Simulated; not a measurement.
# The cost of calculations on NaB4

The system is a crystal of composition NaB4. A run at the r²SCAN level (10 atoms, 8×8×6 k mesh) finished in 82 s, on 1 thread of an Arm Neoverse V1. Every run below took under ten minutes.

Cell: 10 atoms, space group Cc, edges of 4.590, 4.590 and 5.854 Å, angles of 110.5°, 110.5° and 96.1°, 10.44 Å³ per atom. Single points with forces and stress, run with an electronic-structure code. Settings: an 8×8×6 k mesh; no spin polarisation. Hardware for each run: 1 thread of an Arm Neoverse V1.

| Method | Basis | Gap (eV) | Pressure (GPa) | Largest force (eV/Å) | Wall time | Notes |
| --- | --- | --- | --- | --- | --- | --- |
| PBE | PAW, 420 eV | none | 0.0 | 0.007 | 6.2 min | also bands on a path, DOS, Bader charges and populations |
| r²SCAN | PAW, 500 eV | none | −1.4 | 0.111 | 82 s |  |

No cost ratio is given, since the runs differ in settings.

The r²SCAN run was launched with `dft run input.yaml --threads 1 --pin off --max-ram 2560MiB --backend cpu --events-out ev --progress --plain --runs-dir out`.

Each time is the wall time of a single run on a host shared with other jobs, which makes it rough. The times of the program are those of a development build of December 2026. Results belong to these settings; their convergence is not shown here.
